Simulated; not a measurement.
# What PBEsol and HSE06 cost for ZrZn15Si16P32

The system is a supercell of composition ZrZn15Si16P32 with a charge of +2 per cell. A run at the HSE06 level (64 atoms, 1×1×1 shifted k mesh) took 19 s, on one NVIDIA GB200 GPU and 8 threads of an Arm Neoverse V2. Every run below took under a minute.

Cell: 64 atoms, edges of 10.705, 10.705 and 10.445 Å, angles of 90°, 18.70 Å³ per atom. Single point with forces, populations and analysis of states, computed with an electronic-structure code. Settings: plane waves to 420 eV with PAW; a 1×1×1 shifted k mesh; no spin polarisation; symmetry off. HSE06 took 19 s on one NVIDIA GB200 GPU and 8 threads of an Arm Neoverse V2. Result: gap 1.99 eV, largest force 0.366 eV/Å.

Starting cell: 64 atoms, edges of 10.705, 10.705 and 10.445 Å, angles of 90°, 18.70 Å³ per atom. Its atoms' positions may differ from those above. Relaxation of the atoms, computed with an electronic-structure code. Further output: populations. Settings: plane waves to 420 eV with PAW; a 1×1×1 shifted k mesh; no spin polarisation; symmetry off. PBEsol took 7.3 s on one NVIDIA GB200 GPU and 8 threads of an Arm Neoverse V2. Result: gap 1.20 eV.

The HSE06 run was launched with `dft run in.yaml --threads 8 --pin off --max-ram 118750MiB --runs-dir r --events-out ev --progress --plain --backend cuda --devices 0, --max-vram 170GiB`.

Times are wall-clock times, each measured once on a host shared with other jobs, which makes it rough. Other jobs may have used the GPU too. The program was a development build of December 2026, and later builds may differ in speed. Gaps lie between the cell's highest filled and lowest empty level on the k mesh. The results hold for the settings shown, and need not be converged.
